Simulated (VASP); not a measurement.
# What PBE and r²SCAN cost for RaAl

The system is a crystal of composition RaAl. A run at the r²SCAN level (2 atoms, 8×8×8 k mesh) finished in 59 s in VASP, with 1 MPI rank on an Intel Xeon.

Cell: 2 atoms, space group Pm-3m, edges of 4.243 Å, angles of 90°, 38.19 Å³ per atom. Single points, run with VASP 6.6.1. Settings: no spin polarisation. Each run used 1 MPI rank on an Intel Xeon.
- PBE (plane waves to 500 eV with PAW (Al, Ra_sv); 6×6×6 mesh): 15 s; no gap, pressure 0.0 GPa
- r²SCAN (plane waves to 550 eV with PAW (Al, Ra_sv); 8×8×8 mesh): 59 s; no gap, pressure 0.5 GPa

No ratio is drawn from the two times, since the runs differ in settings. The time of r²SCAN includes a first step with PBE, which took 16 s.

Each step of the r²SCAN run was launched with `mpirun -np 1 vasp_std > vasp.out`.

Times are wall-clock times, each measured once on a host shared with other jobs, which makes it rough. The results hold for the settings shown, and need not be converged.
